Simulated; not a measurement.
# The cost of calculations on C3HCaF

C3HCaF (SMILES F[C]1=[C]2[CH+][Ca-]12) has 6 atoms, and is taken here as neutral and with spin multiplicity 3, which need not be its ground state. A run at the r²SCAN-D4/def2-SVP level (85 basis functions) took 2.5 s, on 1 thread of an Intel Xeon 6975P-C (Granite Rapids).

Neighbour distances: Ca–C 2.35 to 3.03 Å, C–F 1.38 Å, C–C 1.24 to 1.36 Å, C–H 1.06 Å. Single points, computed with an electronic-structure code. Settings: unrestricted. Each one ran with 1 thread of an Intel Xeon 6975P-C (Granite Rapids).

| Method | Basis | Energy (hartree) | Wall time | Notes |
| --- | --- | --- | --- | --- |
| r²SCAN-D4 | def2-SVP (85 functions) | −891.80653 | 2.5 s | no search from other starts |
| HF | STO-3G (34 functions) | −880.63520 | 0.28 s |  |

No ratio is drawn from the two times, since the runs differ in settings. ⟨S²⟩ of the unrestricted determinant reaches 2.39, against 2.00 for a pure spin state.

The r²SCAN-D4/def2-SVP run was launched with `dft run input.yaml --threads 1 --pin off --max-ram 2610MiB --events-out events.jsonl --progress --plain --runs-dir runs`.

Each time is the wall time of a single run on a host shared with other jobs, which makes it rough. The times of the program are those of a development build of December 2026. Unless noted, its times include a search for a lower state from other starts. The results hold for the settings shown, and need not be converged.
